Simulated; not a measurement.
# Timings for BSiNH6ClF: BHLYP and CAM-B3LYP

BSiNH6ClF has 11 atoms, and is taken here as neutral and with spin multiplicity 1. A geometry optimisation at the CAM-B3LYP-D4/def2-SVP level (108 basis functions) finished in 36 s, on 4 threads of an Intel Xeon Platinum 8488C (Sapphire Rapids).

Neighbour distances at the start include: B–Cl 1.77 Å, B–F 1.32 Å, B–N 1.39 Å, Si–H 1.46 to 1.48 Å. No bond of normal length joins BNH2ClF and SiH4, which come within 2.13 Å. Geometry optimisation, computed with an electronic-structure code. Settings: 6-31G* (95 functions). BHLYP-D4 took 41 s on 2 threads of an Arm Neoverse V1. Result: energy −932.76608 hartree, dipole 2.89 D.

Neighbour distances at the start include: B–Cl 1.76 Å, B–F 1.32 Å, B–N 1.46 Å, Si–H 1.47 to 1.49 Å. No bond of normal length joins BNH2ClF and SiH4, which come within 2.25 Å. Geometry optimisation, computed with an electronic-structure code. Settings: def2-SVP (108 functions). CAM-B3LYP-D4 took 36 s on 4 threads of an Intel Xeon Platinum 8488C (Sapphire Rapids). Result: energy −932.46541 hartree, dipole 2.84 D.

The CAM-B3LYP-D4/def2-SVP run was launched with `dft run input.yaml --threads 4 --pin off --max-ram 5120MiB --backend cpu --events-out ev --progress --plain --runs-dir out`.

Times are wall-clock times, each measured once on a host shared with other jobs, which makes it rough. The times of the program are those of a development build of December 2026. Unless noted, its times include a search for a lower state from other starts. Results belong to these settings; their convergence is not shown here.
